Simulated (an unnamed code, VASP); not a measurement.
# CaSiI6: results and run times by method

The system is a periodic cell of composition CaSiI6. A relaxation of cell and atoms at the r²SCAN+rVV10 level (8 atoms, 4×4×4 k mesh) took 3.0 min in the unnamed code, on 4 threads of an Arm Neoverse V1.

Starting cell: 8 atoms, edges of 7.053, 7.060 and 7.727 Å, angles of 62.7°, 89.9° and 60.1°, 35.41 Å³ per atom. Relaxation of cell and atoms, run with the unnamed code. Further output: fields on a grid. Settings: plane waves to 500 eV with PAW; a 4×4×4 k mesh; no spin polarisation. r²SCAN+rVV10 took 3.0 min on 4 threads of an Arm Neoverse V1. Result: relaxed volume 36.35 Å³/atom, gap 0.91 eV.

The cell is the same as at the start above. Single point with forces, stress and fields on a grid, run with VASP 6.6.1. Settings: plane waves to 520 eV with PAW (Ca_sv, I, Si); a 4×4×4 k mesh; no spin polarisation; PBEsol. Result: gap 0.67 eV, pressure 0.1 GPa, largest force 0.005 eV/Å.

The r²SCAN+rVV10 run was launched with `dft run input.yaml --threads 4 --pin off --max-ram 4608MiB --backend cpu --events-out ev --progress --plain --runs-dir out`.

Each time is the wall time of a single run on a host shared with other jobs, which makes it rough. The times of the unnamed code are those of a development build of December 2026. Gaps are read on the k mesh, which can miss the band edges. Results belong to these settings; their convergence is not shown here.
